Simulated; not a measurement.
# Timings for Ca2Si2: PBE, PBE0 and more

Ca2Si2 has 4 atoms, and is taken here as neutral and with spin multiplicity 3, which need not be its ground state. A run at the PBE0-D4/def2-TZVP level (146 basis functions) took 6.0 s, on 4 threads of an Arm Neoverse V1.

Neighbour distances: Ca–Si 2.74 Å, Si–Si 2.24 Å. Single points, run with an electronic-structure code. Settings: def2-TZVP (146 functions); unrestricted; no search from other starts. Each run used 4 threads of an Arm Neoverse V1.

| Method | Energy (hartree) | Wall time | Notes |
| --- | --- | --- | --- |
| PBE-D4 | −1933.40172 | 3.1 s | started from an earlier run |
| r²SCAN-D4 | −1933.99588 | 8.5 s | started from an earlier run |
| PBE0-D4 | −1933.52853 | 6.0 s |  |

No ratio to PBE-D4 is drawn for r²SCAN-D4 or PBE0-D4, because of different settings or a start from an earlier run.

The PBE0-D4 run was launched with `dft run in.yaml --threads 4 --pin off --events-out ev --progress --plain --max-ram 3916MiB`.

Times are wall-clock times, each measured once on a host shared with other jobs, which makes it rough. The times of the program are those of a development build of December 2026. The results hold for the settings shown, and need not be converged.
